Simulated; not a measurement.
# What PBE and PBE0 cost for C2H5F3Ti

C2H5F3Ti has 11 atoms, and is taken here with a charge of −1 and with spin multiplicity 2. A run at the PBE0-D4/def2-TZVPD level (287 basis functions) needed 27 s, on 4 threads of an Arm Neoverse V2, building on an earlier run. Every run below took under a minute.

Neighbour distances: Ti–F 1.86 to 1.88 Å, Ti–C 2.15 Å, C–C 1.53 Å, C–H 1.10 to 1.11 Å. Single points, run with an electronic-structure code. Settings: def2-TZVPD (287 functions); unrestricted; no search from other starts; started from an earlier run. Hardware for each run: 4 threads of an Arm Neoverse V2.

| Method | Energy (hartree) | Wall time |
| --- | --- | --- |
| PBE-D4 | −1228.05108 | 8.5 s |
| PBE0-D4 | −1228.07276 | 27 s |

No cost ratio is given, because of a start from an earlier run. The highest filled level lies above zero in at least one run, where the extra charge is then held only by the finite basis.

The PBE0-D4 run was launched with `dft run in.yaml --threads 4 --pin off --events-out ev --progress --plain --max-ram 4787MiB`.

Times are wall-clock times, each measured once on a shared host, where other jobs can slow it. The program was a development build of December 2026, and later builds may differ in speed. The results hold for the settings shown, and need not be converged.
